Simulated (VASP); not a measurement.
# How long does HSE06 take for KLiH2?

The system is a crystal of composition KLiH2. A run at the HSE06 level (4 atoms, 4×4×4 k mesh) finished in 17 min in VASP, on one NVIDIA H100 GPU and 1 MPI rank on an AMD EPYC 7R13 (Zen 3).

Cell: 4 atoms, space group P-4m2, edges of 4.077, 4.077 and 3.753 Å, angles of 90°, 15.60 Å³ per atom. Single points with forces and stress, computed with VASP 6.6.1. Settings: plane waves to 520 eV with PAW (H, K_sv, Li_sv); no spin polarisation.
- PBEsol (8×8×8 mesh; also fields on a grid): 32 s with 1 MPI rank on an Intel Xeon 6975P-C (Granite Rapids); gap 1.36 eV, largest force 0.002 eV/Å
- HSE06 (4×4×4 mesh): 17 min on one NVIDIA H100 GPU and 1 MPI rank on an AMD EPYC 7R13 (Zen 3); gap 2.31 eV, largest force 0.025 eV/Å

No ratio is drawn from the two times, since the runs differ in hardware and settings. The time of HSE06 includes a first step with PBE, which took 26 s.

Each step of the HSE06 run was launched with `mpirun -np 1 vasp_std > vasp.out`.

Each time is the wall time of a single run on a shared host, where other jobs can slow it. Other jobs may have used the GPU too. Gaps are read on the k mesh, which can miss the band edges. Results belong to these settings; their convergence is not shown here.
